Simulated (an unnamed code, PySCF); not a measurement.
# Timings for C4H6BrFO: r²SCAN and more

C4H6BrFO (SMILES CC1OCC1(F)Br) has 13 atoms, and is taken here as neutral and with spin multiplicity 1.

Neighbour distances include: C–Br 1.95 Å, C–F 1.36 Å, C–O 1.42 to 1.44 Å, C–C 1.51 to 1.54 Å. Single points, computed with the unnamed code. Hardware for each run: 4 threads of an AMD EPYC 9R45 (Zen 5).

| Method | Basis | Energy (hartree) | Wall time | Notes |
| --- | --- | --- | --- | --- |
| r²SCAN-D4 | def2-SVP (146 functions) | −2904.47754 | 0.70 s | no search from other starts |
| HF | STO-3G (54 functions) | −2869.66019 | 0.12 s |  |

No ratio is drawn from the two times, since the runs differ in settings.

Neighbour distances include: C–Br 1.95 Å, C–F 1.36 Å, C–O 1.42 to 1.44 Å, C–C 1.51 to 1.54 Å. NMR calculation with field gradients and fields on a grid, run with PySCF 2.14.0 (with in-house routines). Settings: pcSseg-1 (173 functions); density fitting; PBE0. Result: mean C shielding 103.8 ppm, mean H shielding 28.31 ppm, HOMO–LUMO gap 7.51 eV.

The r²SCAN-D4/def2-SVP run was launched with `dft run input.yaml --threads 4 --pin off --max-ram 7830MiB --events-out events.jsonl --progress --plain --runs-dir runs`.

Each time is the wall time of a single run on a host shared with other jobs, which makes it rough. The unnamed code was a development build of December 2026, and later builds may differ in speed. Unless noted, its times include a search for a lower state from other starts. The results hold for the settings shown, and need not be converged.
